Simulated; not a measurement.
C3H3BClNO at 3 levels of theory: results, times and hardware

C3H3BClNO (SMILES Bc1ocnc1Cl) has 10 atoms, and is taken here as neutral and with spin multiplicity 1. A run at the CCSD(T)/def2-SVP level (117 basis functions) finished in 9.3 s, on 2 threads of an Intel Xeon 6975P-C (Granite Rapids). Every run below took under ten seconds.

Neighbour distances include: C–Cl 1.71 Å, C–O 1.34 to 1.40 Å, C–N 1.31 to 1.37 Å, C–C 1.40 Å. Single points, computed with an electronic-structure code. Hardware for each run: 2 threads of an Intel Xeon 6975P-C (Granite Rapids).

Method   Basis                       Energy (hartree)  Correlation energy (hartree)  Wall time  Notes
MP2      def2-TZVPP (270 functions)  −730.10004        −1.17910                      6.6 s      11 frozen orbitals
CCSD(T)  def2-SVP (117 functions)    −729.46871        −1.01727                      9.3 s      11 frozen orbitals

No ratio is drawn from the two times, since the runs differ in settings.

Another geometry was used too. Neighbour distances include: C–Cl 1.68 Å, C–O 1.32 to 1.37 Å, C–N 1.30 to 1.36 Å, C–C 1.39 Å. Single point, run with an electronic-structure code. Settings: def2-SVP (117 functions); no search from other starts. r²SCAN-D4 took 1.3 s on 2 threads of an Intel Xeon 6975P-C (Granite Rapids). Result: energy −730.59080 hartree, HOMO–LUMO gap 3.80 eV.

The CCSD(T)/def2-SVP run was launched with:
    dft run input.yaml --threads 2 --pin off --max-ram 5220MiB --events-out events.jsonl --progress --plain --runs-dir runs

Each time is the wall time of a single run on a shared host, where other jobs can slow it. The times of the program are those of a development build of December 2026. Unless noted, its times include a search for a lower state from other starts. Results belong to these settings; their convergence is not shown here.
